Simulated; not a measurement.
# C8H5NO2Os at 8 levels of theory: results, times and hardware

C8H5NO2Os has 17 atoms, and is taken here as neutral and with spin multiplicity 1. A run at the CCSD(T)/def2-TZVP level (411 basis functions) finished in 61 s, on one NVIDIA H100 GPU and 2 threads of an AMD EPYC 7R13 (Zen 3), building on an earlier run. Every run below took under five minutes.

Neighbour distances include: Os–C 1.89 to 2.32 Å, C–O 1.16 Å, C–N 1.18 Å, C–C 1.43 to 1.45 Å. Single points, computed with an electronic-structure code. Settings: no search from other starts; core potential.

| Method | Basis | Energy (hartree) | Correlation energy (hartree) | HOMO–LUMO gap (eV) | Dipole (D) | Wall time | Hardware | Notes |
| --- | --- | --- | --- | --- | --- | --- | --- | --- |
| PBE-D4 | def2-TZVP (411 functions) | −603.54514 | – | 3.72 | – | 2.2 s | 1 × NVIDIA H100 + 2 threads, AMD EPYC 7R13 (Zen 3) | density fitting; started from an earlier run |
| r²SCAN-D4 | def2-TZVP (411 functions) | −603.84693 | – | 4.08 | 7.94 | 3.1 s | 1 × NVIDIA H100 + 2 threads, AMD EPYC 7R13 (Zen 3) | density fitting; started from an earlier run; also forces |
| B3LYP-D4 | def2-TZVP (411 functions) | −604.11063 | – | 5.33 | – | 1.8 s | 1 × NVIDIA H100 + 2 threads, AMD EPYC 7R13 (Zen 3) | density fitting; started from an earlier run |
| HSE06-D4 | def2-TZVP (411 functions) | −603.45218 | – | 5.02 | 7.95 | 3.2 s | 1 × NVIDIA H100 + 2 threads, AMD EPYC 7R13 (Zen 3) | density fitting; started from an earlier run; also forces |
| PBE0-D4 | def2-TZVP (411 functions) | −603.47875 | – | 5.79 | – | 2.7 s | 1 × NVIDIA H100 + 2 threads, AMD EPYC 7R13 (Zen 3) | density fitting; started from an earlier run |
| B2PLYP | def2-mTZVP (270 functions) | −603.31781 | – | – | – | 3.9 min | 2 threads, AMD EPYC 7R13 (Zen 3) | 11 frozen orbitals; also forces |
| RPA@PBE | def2-TZVP (411 functions) | −603.52014 | −3.51842 | – | – | 4.9 s | 1 × NVIDIA H100 + 2 threads, AMD EPYC 7R13 (Zen 3) | 11 frozen orbitals; started from an earlier run |
| CCSD(T) | def2-TZVP (411 functions) | −602.62831 | −2.47729 | – | – | 61 s | 1 × NVIDIA H100 + 2 threads, AMD EPYC 7R13 (Zen 3) | 11 frozen orbitals; started from an earlier run |

No ratio to PBE-D4/def2-TZVP is drawn for the higher levels, because of different hardware or settings or a start from an earlier run.

The CCSD(T)/def2-TZVP run was launched with `dft run in.yaml --threads 2 --pin off --events-out ev --progress --plain --max-ram 22528MiB --backend cuda --devices 0, --max-vram 18GiB`.

Times are wall-clock times, each measured once on a shared host, where other jobs can slow it. Other jobs may have used the GPU too. The program was a development build of December 2026, and later builds may differ in speed. The results hold for the settings shown, and need not be converged.
